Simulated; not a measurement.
The cost of calculations on ScZn12

The system is a crystal of composition ScZn12. A relaxation of cell and atoms at the r²SCAN level (13 atoms, 6×6×6 k mesh) finished in 2.3 min, on 4 threads of an Intel Xeon Platinum 8259CL (Cascade Lake). Every run below took under five minutes.

Starting cell: 13 atoms, space group I4/mmm, edges of 6.742 Å, angles of 98.4°, 98.4° and 135.2°, 15.36 Å³ per atom. Relaxations of cell and atoms, computed with an electronic-structure code. Settings: no spin polarisation.

Method  Basis                         k mesh  Relaxed volume (Å³/atom)  Gap (eV)  Wall time  Hardware
PBE     PAW, 420 eV                   4×4×4   15.45                     none      4.1 min    1 thread, Intel Xeon at 2.5 GHz (Skylake/Cascade Lake)
r²SCAN  PAW (an earlier set), 500 eV  6×6×6   14.68                     none      2.3 min    4 threads, Intel Xeon Platinum 8259CL (Cascade Lake)

No ratio is drawn from the two times, since the runs differ in hardware and settings.

The r²SCAN run was launched with:
    dft run input.yaml --threads 4 --pin off --max-ram 10240MiB --backend cpu --events-out ev --progress --plain --runs-dir out

Each time is the wall time of a single run on a shared host, where other jobs can slow it. The program was a development build of December 2026, and later builds may differ in speed. Results belong to these settings; their convergence is not shown here.
